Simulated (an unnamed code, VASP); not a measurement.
The cost of calculations on SiO2

The system is a crystal of composition SiO2. A run at the G₀W₀@PBE level (9 atoms, 6×6×2 k mesh) finished in 19 s in the unnamed code, on one NVIDIA H100 GPU and 2 threads of an AMD EPYC 7R13 (Zen 3).

Cell: 9 atoms, space group P3_121, edges of 4.915, 4.915 and 5.431 Å, angles of 90°, 90° and 120°, 12.63 Å³ per atom. Single points, run with the unnamed code. Settings: no spin polarisation.

Method    Basis        k mesh  Gap (eV)  Pressure (GPa)  Largest force (eV/Å)  Wall time  Hardware                                            Notes
PBE       PAW, 420 eV  5×5×4   5.96      5.5             0.285                 1.8 s      4 threads, Arm Neoverse V1                          also forces and stress
r²SCAN    PAW, 500 eV  6×6×4   6.60      0.0             0.018                 12 s       2 threads, Arm Neoverse V1                          also forces and stress
HSE06     PAW, 420 eV  4×4×4   7.81      0.1             0.064                 12 s       1 × NVIDIA H100 + 2 threads, AMD EPYC 7R13 (Zen 3)  also forces and stress
PBE0      PAW, 420 eV  4×4×4   8.58      0.0             0.070                 31 s       1 × NVIDIA H100 + 2 threads, AMD EPYC 7R13 (Zen 3)  also forces and stress
PBE0      PAW, 420 eV  6×6×4   8.55      0.0             0.070                 60 s       1 × NVIDIA H100 + 2 threads, AMD EPYC 7R13 (Zen 3)  also forces, stress, bands on a path and fields on a grid
G₀W₀@PBE  PAW, 420 eV  6×6×2   8.69      –               –                     19 s       1 × NVIDIA H100 + 2 threads, AMD EPYC 7R13 (Zen 3)  220 empty bands; screening to 90 eV; contour deformation

No ratio to PBE is drawn for the higher levels, since the runs differ in hardware and settings. The 8.69 eV of G₀W₀@PBE is a quasiparticle gap; its starting point has 5.95 eV.

Starting cell: 9 atoms, space group P3_121, edges of 4.916, 4.916 and 5.409 Å, angles of 90°, 90° and 120°, 12.58 Å³ per atom. Relaxations of the atoms, run with the unnamed code. Further output: fields on a grid. Settings: no spin polarisation.

Method  Basis        k mesh  Gap (eV)  Wall time  Hardware
PBE     PAW, 700 eV  4×4×4   5.87      27 s       4 threads, Arm Neoverse N1
r²SCAN  PAW, 700 eV  4×4×4   6.64      58 s       4 threads, Arm Neoverse N1
HSE06   PAW, 560 eV  2×2×2   7.87      38 s       8 threads, Arm Neoverse N1

No ratio to PBE is drawn for r²SCAN or HSE06, because of different hardware or settings or possibly different numbers of steps. From PBE to r²SCAN the gap goes from 5.87 to 6.64 eV.

Cell: 9 atoms, space group P3_121, edges of 4.915, 4.915 and 5.431 Å, angles of 90°, 90° and 120°, 12.63 Å³ per atom. Single points, computed with VASP 6.6.1. Settings: no spin polarisation.

Method    Basis                      k mesh  Gap (eV)  Pressure (GPa)  Largest force (eV/Å)  Hardware                                                 Notes
PBE       PAW (O, Si), 520 eV        6×6×4   5.95      5.7             0.280                 1 MPI rank, Intel Xeon Platinum 8488C (Sapphire Rapids)  also forces and stress
r²SCAN    PAW (O, Si), 660 eV        6×6×4   6.61      −0.1            0.016                 1 MPI rank, Intel Xeon                                   also forces and stress
G₀W₀@PBE  PAW (O_GW, Si_GW), 500 eV  6×6×2   8.67      –               –                     1 MPI rank, Intel Xeon 6975P-C (Granite Rapids)          244 bands; screening to 90 eV; PRECFOCK = Fast

The 8.67 eV of G₀W₀@PBE is a quasiparticle gap; its starting point has 5.95 eV.

Each step of the G₀W₀@PBE (VASP) run was launched with:
    mpirun -np 1 vasp_std > vasp.out

Each time is the wall time of a single run on a shared host, where other jobs can slow it. Other jobs may have used the GPU too. The times of the unnamed code are those of a development build of December 2026. Gaps are read on the k mesh, which can miss the band edges. The 2×2×2 mesh is coarse, and a denser one would cost more. The results hold for the settings shown, and need not be converged.
